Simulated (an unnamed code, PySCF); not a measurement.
# Timings for InPH3F3: PBE, CCSD(T) and more

InPH3F3 has 8 atoms, and is taken here as neutral and with spin multiplicity 1. A run at the CCSD(T)/def2-TZVP level (198 basis functions) finished in 3.0 min in the unnamed code, on 4 threads of an Intel Xeon at 2.5 GHz, building on an earlier run.

Neighbour distances: In–P 2.83 Å, P–F 1.59 Å, In–H 1.73 Å. Single points, run with the unnamed code. Settings: no search from other starts.

| Method | Basis | Energy (hartree) | Correlation energy (hartree) | HOMO–LUMO gap (eV) | Wall time | Hardware | Notes |
| --- | --- | --- | --- | --- | --- | --- | --- |
| LDA | def2-TZVP (198 functions) | −829.55082 | – | 4.76 | 3.5 s | 4 threads, Intel Xeon at 2.5 GHz | core potential; started from an earlier run |
| PBE-D4 | def2-TZVP (198 functions) | −832.60399 | – | 4.90 | 5.5 s | 4 threads, Intel Xeon at 2.5 GHz | core potential; started from an earlier run |
| B97M-V | def2-TZVP (198 functions) | −832.85125 | – | 5.41 | 13 s | 4 threads, Intel Xeon at 2.5 GHz | core potential; started from an earlier run |
| r²SCAN-D4 | def2-TZVP (198 functions) | −832.96567 | – | 5.38 | 7.0 s | 4 threads, Intel Xeon at 2.5 GHz | core potential; started from an earlier run |
| HF | STO-3G (54 functions) | −6315.62479 | – | 16.01 | 0.60 s | 2 threads, Intel Xeon Platinum 8259CL (Cascade Lake) |  |
| B3LYP-D4 | def2-TZVP (198 functions) | −833.13920 | – | 6.60 | 9.0 s | 4 threads, Intel Xeon at 2.5 GHz | core potential; started from an earlier run |
| PBE0-D4 | def2-TZVP (198 functions) | −832.62603 | – | 6.99 | 6.5 s | 4 threads, Intel Xeon at 2.5 GHz | core potential; started from an earlier run |
| r²SCANh-D4 | def2-TZVP (198 functions) | −832.93177 | – | 6.15 | 9.5 s | 4 threads, Intel Xeon at 2.5 GHz | core potential; started from an earlier run |
| B2PLYP | def2-TZVP (198 functions) | −832.53945 | – | – | 8.5 s | 2 threads, Intel Xeon Platinum 8259CL (Cascade Lake) | 12 frozen orbitals; core potential; started from an earlier run |
| MP2 | def2-TZVP (198 functions) | −831.41953 | −1.19348 | – | 5.5 s | 2 threads, Intel Xeon Platinum 8259CL (Cascade Lake) | 12 frozen orbitals; core potential; started from an earlier run |
| RPA@PBE | def2-TZVP (198 functions) | −831.94675 | −1.81042 | – | 14 s | 4 threads, Intel Xeon at 2.5 GHz | 12 frozen orbitals; core potential; started from an earlier run |
| CCSD(T) | def2-TZVP (198 functions) | −831.47411 | −1.24806 | – | 3.0 min | 4 threads, Intel Xeon at 2.5 GHz | 12 frozen orbitals; core potential; started from an earlier run |

No ratio to PBE-D4/def2-TZVP is drawn for the higher levels, because of different hardware or a start from an earlier run. MP2/def2-TZVP gives 96 % of the correlation energy of CCSD(T)/def2-TZVP.

Another geometry was used too. Neighbour distances: In–P 2.95 Å, P–F 1.59 to 1.63 Å, In–H 1.72 Å. Single points with forces, computed with PySCF 2.14.0. Each one ran with 1 thread of an Intel Xeon at 2.5 GHz (Skylake/Cascade Lake).

| Method | Basis | Energy (hartree) | HOMO–LUMO gap (eV) | Dipole (D) | Notes |
| --- | --- | --- | --- | --- | --- |
| SVWN5 | def2-SVP (101 functions) | −829.02129 | 4.13 | 1.24 | core potential |
| TPSS | 3-21G (77 functions) | −6356.23840 | 4.79 | 1.22 |  |
| HF | def2-TZVP (198 functions) | −830.20196 | 11.67 | 1.65 | core potential |
| ωB97X | def2-TZVP (198 functions) | −832.99020 | 10.38 | 1.35 | core potential |

The CCSD(T)/def2-TZVP run was launched with `dft run in.yaml --threads 4 --pin off --events-out ev --progress --plain --max-ram 3916MiB`.

Times are wall-clock times, each measured once on a host shared with other jobs, which makes it rough. The times of the unnamed code are those of a development build of December 2026. The results hold for the settings shown, and need not be converged.
